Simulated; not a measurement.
# Si2N4 at 3 levels of theory: results, times and hardware

Si2N4 has 6 atoms, and is taken here with a charge of −1 and with spin multiplicity 2. A run at the PBE0-D4/def2-TZVPD level (234 basis functions) needed 12 s, on 2 threads of an Arm Neoverse V2, building on an earlier run.

Neighbour distances: Si–N 1.66 to 2.07 Å, N–N 1.18 Å. Single points, computed with an electronic-structure code. Settings: def2-TZVPD (234 functions); unrestricted; no search from other starts; started from an earlier run. Hardware for each run: 2 threads of an Arm Neoverse V2.

| Method | Energy (hartree) | Wall time |
| --- | --- | --- |
| PBE-D4 | −797.59186 | 7.5 s |
| r²SCAN-D4 | −797.93444 | 15 s |
| PBE0-D4 | −797.60586 | 12 s |

No ratio to PBE-D4 is drawn for r²SCAN-D4 or PBE0-D4, because of a start from an earlier run. The highest filled level lies above zero in at least one run, where the extra charge is then held only by the finite basis.

The PBE0-D4 run was launched with `dft run in.yaml --threads 2 --pin off --events-out ev --progress --plain --max-ram 4352MiB`.

Each time is the wall time of a single run on a host shared with other jobs, which makes it rough. The times of the program are those of a development build of December 2026. The results hold for the settings shown, and need not be converged.
